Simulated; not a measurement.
How long does RPA@PBE take for C2H2Cl4S2Zn?

C2H2Cl4S2Zn has 11 atoms, and is taken here with a charge of −4 and with spin multiplicity 1. A run at the RPA@PBE/def2-SVPD level (252 basis functions) finished in 20 s, on 4 threads of an Arm Neoverse N1, building on an earlier run. Every run below took under five minutes.

Neighbour distances include: Zn–Cl 2.38 Å, Zn–S 2.39 Å, C–S 1.76 Å, C–C 1.37 Å. No bond of normal length joins C2H2Cl2S2Zn, Cl and Cl, which come within 16.36 Å. Single points, run with an electronic-structure code. Each run used 4 threads of an Arm Neoverse N1.

Method     Basis                       Energy (hartree)  Correlation energy (hartree)  HOMO–LUMO gap (eV)  Wall time  Notes
PBE-D4     def2-SVPD (252 functions)   −4491.66922       –                             2.64                7.5 s      no search from other starts; started from an earlier run
r²SCAN-D4  def2-TZVPD (419 functions)  −4494.07829       –                             2.76                32 s       no search from other starts; started from an earlier run
HF         6-31G (127 functions)       −4487.36591       –                             11.17               2.9 s      no search from other starts
B3LYP-D4   6-31G (127 functions)       −4493.79875       –                             5.39                5.5 s      no search from other starts
PBE0-D4    def2-SVPD (252 functions)   −4491.91462       –                             4.12                15 s       no search from other starts; started from an earlier run
ωB97M-V    pcseg-2 (348 functions)     −4494.07485       –                             –                   61 s       also forces
MP2        def2-SVPD (252 functions)   −4488.32174       −1.49305                      –                   18 s       41 frozen orbitals; no search from other starts; started from an earlier run
RPA@PBE    def2-SVPD (252 functions)   −4489.00657       −2.27094                      –                   20 s       41 frozen orbitals; no search from other starts; started from an earlier run

With matching settings and hardware, B3LYP-D4/6-31G took about 1.9 times as long as HF/6-31G. No ratio to HF/6-31G is drawn for the other higher levels, since the runs differ in settings. The highest filled level lies above zero in at least one run, where the extra charge is then held only by the finite basis.

The RPA@PBE/def2-SVPD run was launched with:
    dft run in.yaml --threads 4 --pin off --events-out ev --progress --plain --max-ram 8704MiB

Times are wall-clock times, each measured once on a shared host, where other jobs can slow it. The program was a development build of December 2026, and later builds may differ in speed. Unless noted, its times include a search for a lower state from other starts. The results hold for the settings shown, and need not be converged.
